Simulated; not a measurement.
# What PBE and CCSD(T) cost for SnS2

SnS2 has 3 atoms, and is taken here as neutral and with spin multiplicity 1. A run at the CCSD(T)/def2-TZVPP level (134 basis functions) took 3.6 s, on 4 threads of an Arm Neoverse V2, building on an earlier run.

Neighbour distances: Sn–S 2.40 Å, S–S 2.17 Å. Single points, computed with an electronic-structure code. Settings: no search from other starts. Each one ran with 4 threads of an Arm Neoverse V2.

| Method | Basis | Energy (hartree) | Correlation energy (hartree) | HOMO–LUMO gap (eV) | Dipole (D) | Wall time | Notes |
| --- | --- | --- | --- | --- | --- | --- | --- |
| BLYP-D4 | def2-TZVP (124 functions) | −1010.73533 | – | 1.25 | – | 0.75 s | core potential; started from an earlier run |
| PBE-D4 | def2-TZVP (124 functions) | −1010.44033 | – | 1.33 | – | 0.70 s | core potential; started from an earlier run |
| r²SCAN-D4 | def2-TZVP (124 functions) | −1010.79549 | – | 1.62 | 3.56 | 1.9 s | core potential; started from an earlier run; also forces |
| HF | STO-3G (45 functions) | −6749.65984 | – | 9.28 | – | 0.20 s |  |
| CAM-B3LYP-D4 | def2-TZVP (124 functions) | −1010.76752 | – | 5.23 | – | 1.1 s | core potential; started from an earlier run |
| HSE06-D4 | def2-TZVP (124 functions) | −1010.48594 | – | 2.33 | – | 0.95 s | core potential; started from an earlier run |
| LC-ωPBE | def2-TZVP (124 functions) | −1010.54634 | – | 7.61 | – | 0.90 s | core potential; started from an earlier run |
| B2PLYP | def2-TZVP (124 functions) | −1010.30748 | – | – | – | 1.6 s | 14 frozen orbitals; core potential; started from an earlier run |
| MP2 | def2-TZVP (124 functions) | −1009.12455 | −0.63895 | – | – | 0.75 s | 14 frozen orbitals; core potential; started from an earlier run |
| RPA@PBE | def2-TZVP (124 functions) | −1009.40204 | −0.96260 | – | – | 1.4 s | 14 frozen orbitals; core potential; started from an earlier run |
| CCSD(T) | def2-TZVPP (134 functions) | −1009.17362 | −0.68790 | – | – | 3.6 s | 14 frozen orbitals; core potential; started from an earlier run |

No ratio to PBE-D4/def2-TZVP is drawn for the higher levels, because of different settings or a start from an earlier run.

The CCSD(T)/def2-TZVPP run was launched with `dft run in.yaml --threads 4 --pin off --events-out ev --progress --plain --max-ram 3916MiB`.

Each time is the wall time of a single run on a host shared with other jobs, which makes it rough. The program was a development build of December 2026, and later builds may differ in speed. The results hold for the settings shown, and need not be converged.
